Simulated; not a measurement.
# Timings for NH4Cl: PBE, CCSD(T) and more

NH4Cl (SMILES Cl.N) has 6 atoms, and is taken here as neutral and with spin multiplicity 1. A run at the CCSD(T)/def2-TZVPPD level (156 basis functions) finished in 6.0 s, on 2 threads of an Intel Xeon 6975P-C (Granite Rapids). Every run below took under ten seconds.

Neighbour distances: Cl–H 1.35 Å, N–H 1.01 Å. No bond of normal length joins NH3 and HCl, which come within 1.66 Å. Single points, computed with an electronic-structure code. Each run used 2 threads of an Intel Xeon 6975P-C (Granite Rapids).

| Method | Basis | Energy (hartree) | Correlation energy (hartree) | HOMO–LUMO gap (eV) | Wall time | Notes |
| --- | --- | --- | --- | --- | --- | --- |
| PBE-D4 | def2-TZVPPD (156 functions) | −517.16077 | – | – | 0.80 s |  |
| revPBE-D4 | def2-TZVPPD (156 functions) | −517.32681 | – | – | 0.70 s |  |
| B97M-V | def2-TZVPPD (156 functions) | −517.28632 | – | – | 2.1 s |  |
| r²SCAN-D4 | def2-TZVPPD (156 functions) | −517.35403 | – | – | 1.1 s |  |
| HF | STO-3G (18 functions) | −510.61652 | – | – | 0.05 s |  |
| B3LYP-D4 | def2-TZVPPD (156 functions) | −517.44427 | – | – | 0.90 s |  |
| PBE0-D4 | def2-TZVPPD (156 functions) | −517.20133 | – | 7.83 | 0.90 s |  |
| ωB97M-V | def2-TZVPPD (156 functions) | −517.35795 | – | – | 2.2 s |  |
| B2PLYP | def2-TZVPPD (156 functions) | −517.24103 | – | – | 1.4 s | 6 frozen orbitals |
| MP2 | def2-QZVPPD (274 functions) | −516.82657 | −0.48452 | – | 3.8 s | 6 frozen orbitals |
| CCSD(T) | def2-TZVPPD (156 functions) | −516.82445 | −0.49719 | – | 6.0 s | 6 frozen orbitals |

On like hardware and at like settings, ωB97M-V/def2-TZVPPD took about 1.1 times as long as B97M-V/def2-TZVPPD, B2PLYP/def2-TZVPPD about 0.70 times and CCSD(T)/def2-TZVPPD about 2.9 times. A ratio under one can come from fewer iterations or a quieter host. No ratio to B97M-V/def2-TZVPPD is drawn for B3LYP-D4/def2-TZVPPD, PBE0-D4/def2-TZVPPD or MP2/def2-QZVPPD, because of different settings or a very short run.

The CCSD(T)/def2-TZVPPD run was launched with `dft run in.yaml --threads 2 --pin off --events-out ev --progress --plain --max-ram 5222MiB`.

Each time is the wall time of a single run on a host shared with other jobs, which makes it rough. The program was a development build of December 2026, and later builds may differ in speed. Unless noted, its times include a search for a lower state from other starts. The results hold for the settings shown, and need not be converged.
